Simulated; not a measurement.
# C3H11NOSi: results and run times by method

C3H11NOSi (SMILES CNCC[SiH2]O) has 17 atoms, and is taken here as neutral and with spin multiplicity 1. A run at the r²SCAN-D4/def2-SVP level (143 basis functions) needed 2.1 s, on 4 threads of an Arm Neoverse V1. Every run below took under ten seconds.

Neighbour distances include: Si–O 1.62 Å, Si–C 1.91 Å, C–N 1.45 to 1.46 Å, C–C 1.52 Å. Single points, computed with an electronic-structure code. Hardware for each run: 4 threads of an Arm Neoverse V1.

| Method | Basis | Energy (hartree) | Wall time | Notes |
| --- | --- | --- | --- | --- |
| r²SCAN-D4 | def2-SVP (143 functions) | −539.99276 | 2.1 s | no search from other starts |
| HF | STO-3G (45 functions) | −531.82932 | 0.18 s |  |

No cost ratio is given, since the runs differ in settings.

The r²SCAN-D4/def2-SVP run was launched with `dft run input.yaml --threads 4 --pin off --max-ram 7830MiB --events-out events.jsonl --progress --plain --runs-dir runs`.

Times are wall-clock times, each measured once on a host shared with other jobs, which makes it rough. The times of the program are those of a development build of December 2026. Unless noted, its times include a search for a lower state from other starts. Results belong to these settings; their convergence is not shown here.
